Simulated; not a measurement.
How long does CCSD(T) take for Ge3O2?

Ge3O2 has 5 atoms, and is taken here as neutral and with spin multiplicity 3, which need not be its ground state. A run at the CCSD(T)/def2-SVP level (124 basis functions) finished in 57 s, on 4 threads of an Arm Neoverse V2, building on an earlier run. Every run below took under a minute.

Neighbour distances: Ge–Ge 2.75 Å, Ge–O 1.99 Å. Single points, run with an electronic-structure code. Settings: unrestricted; no search from other starts. Hardware for each run: 4 threads of an Arm Neoverse V2.

Method     Basis                      Energy (hartree)  Correlation energy (hartree)  Wall time  Notes
PBE-D4     def2-TZVP (206 functions)  −6380.50765       –                             4.4 s      started from an earlier run
r²SCAN-D4  def2-TZVP (206 functions)  −6381.48216       –                             11 s       started from an earlier run
HF         STO-3G (64 functions)      −6302.91050       –                             0.65 s
LC-ωPBE    def2-TZVP (206 functions)  −6380.61999       –                             7.0 s      started from an earlier run
PBE0-D4    def2-TZVP (206 functions)  −6380.63581       –                             8.0 s      started from an earlier run
ωB97X-V    def2-TZVP (206 functions)  −6380.93150       –                             22 s       started from an earlier run
MP2        def2-TZVP (206 functions)  −6377.08053       −1.15963                      8.0 s      29 frozen orbitals; started from an earlier run
CCSD(T)    def2-SVP (124 functions)   −6375.95200       −1.02047                      57 s       29 frozen orbitals; started from an earlier run

No ratio to PBE-D4/def2-TZVP is drawn for the higher levels, because of different settings or a start from an earlier run.

The CCSD(T)/def2-SVP run was launched with:
    dft run in.yaml --threads 4 --pin off --events-out ev --progress --plain --max-ram 4787MiB

Each time is the wall time of a single run on a shared host, where other jobs can slow it. The times of the program are those of a development build of December 2026. Results belong to these settings; their convergence is not shown here.
